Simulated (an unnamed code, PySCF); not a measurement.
# What r²SCAN and CCSD(T) cost for C4H5FO3Si

C4H5FO3Si (SMILES O=C1OCC=C1O[SiH2]F) has 14 atoms, and is taken here as neutral and with spin multiplicity 1. A run at the CCSD(T)/def2-SVP level (155 basis functions) finished in 45 s in the unnamed code, on 4 threads of an Arm Neoverse V2.

Neighbour distances include: Si–F 1.62 Å, Si–O 1.71 Å, C–O 1.21 to 1.44 Å, C–C 1.35 to 1.50 Å. Single points, computed with the unnamed code. Each run used 4 threads of an Arm Neoverse V2.
- MP2 (def2-TZVPP, 360 functions; 13 frozen orbitals): 11 s; energy −769.33964 hartree, correlation energy −1.68131 hartree
- CCSD(T) (def2-SVP, 155 functions; 13 frozen orbitals): 45 s; energy −768.38839 hartree, correlation energy −1.41991 hartree

No ratio is drawn from the two times, since the runs differ in settings.

Another geometry was used too. Neighbour distances include: Si–F 1.61 Å, Si–O 1.65 Å, C–O 1.21 to 1.42 Å, C–C 1.34 to 1.50 Å. TDDFT calculation with polarisability, run with PySCF 2.14.0 (with in-house routines). Settings: def2-SVPD (236 functions); density fitting; PBE0 (8 singlets and 3 triplets). Result: lowest singlet excitation 5.46 eV, HOMO–LUMO gap 6.19 eV.

Neighbour distances include: Si–F 1.61 Å, Si–O 1.65 Å, C–O 1.21 to 1.42 Å, C–C 1.34 to 1.50 Å. Single point, computed with the unnamed code. Settings: def2-SVP (155 functions); no search from other starts. r²SCAN-D4 took 1.7 s on 4 threads of an Arm Neoverse V2. Result: energy −769.80820 hartree.

The CCSD(T)/def2-SVP run was launched with `dft run input.yaml --threads 4 --pin off --max-ram 7830MiB --events-out events.jsonl --progress --plain --runs-dir runs`.

Times are wall-clock times, each measured once on a host shared with other jobs, which makes it rough. The times of the unnamed code are those of a development build of December 2026. Unless noted, its times include a search for a lower state from other starts. The results hold for the settings shown, and need not be converged.
